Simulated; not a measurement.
# The cost of calculations on CCl5CoNO

CCl5CoNO has 9 atoms, and is taken here with a charge of −3 and with spin multiplicity 3, which need not be its ground state. A run at the MP2/def2-SVPD level (232 basis functions) needed 84 s, on 6 threads of an Intel Xeon at 2.5 GHz, building on an earlier run. Every run below took under ten minutes.

Neighbour distances: Co–Cl 2.31 to 2.49 Å, Co–N 1.91 Å, C–O 1.24 Å, C–N 1.19 Å. Single points, computed with an electronic-structure code. Settings: unrestricted; no search from other starts. Hardware for each run: 6 threads of an Intel Xeon at 2.5 GHz.

| Method | Basis | Energy (hartree) | Correlation energy (hartree) | Wall time | Notes |
| --- | --- | --- | --- | --- | --- |
| PBE-D4 | def2-TZVPD (392 functions) | −3850.78936 | – | 69 s | started from an earlier run |
| r²SCAN-D4 | def2-TZVPD (392 functions) | −3851.87946 | – | 2.4 min | started from an earlier run |
| HF | 6-31G (119 functions) | −3845.69315 | – | 23 s |  |
| B3LYP-D4 | 6-31G (119 functions) | −3851.69737 | – | 30 s |  |
| PBE0-D4 | def2-TZVPD (392 functions) | −3850.93077 | – | 6.3 min | started from an earlier run |
| r²SCAN0-D4 | def2-TZVPD (392 functions) | −3851.76300 | – | 4.4 min | started from an earlier run |
| MP2 | def2-SVPD (232 functions) | −3846.69067 | −1.57326 | 84 s | 33 frozen orbitals; started from an earlier run |

On like hardware and at like settings, B3LYP-D4/6-31G took about 1.3 times as long as HF/6-31G. No ratio to HF/6-31G is drawn for PBE0-D4/def2-TZVPD, r²SCAN0-D4/def2-TZVPD or MP2/def2-SVPD, since the runs differ in settings. The highest filled level lies above zero in at least one run, where the extra charge is then held only by the finite basis. ⟨S²⟩ of the unrestricted determinant reaches 3.02, against 2.00 for a pure spin state.

The MP2/def2-SVPD run was launched with `dft run in.yaml --threads 6 --pin off --events-out ev --progress --plain --max-ram 7833MiB`.

Each time is the wall time of a single run on a host shared with other jobs, which makes it rough. The times of the program are those of a development build of December 2026. Results belong to these settings; their convergence is not shown here.
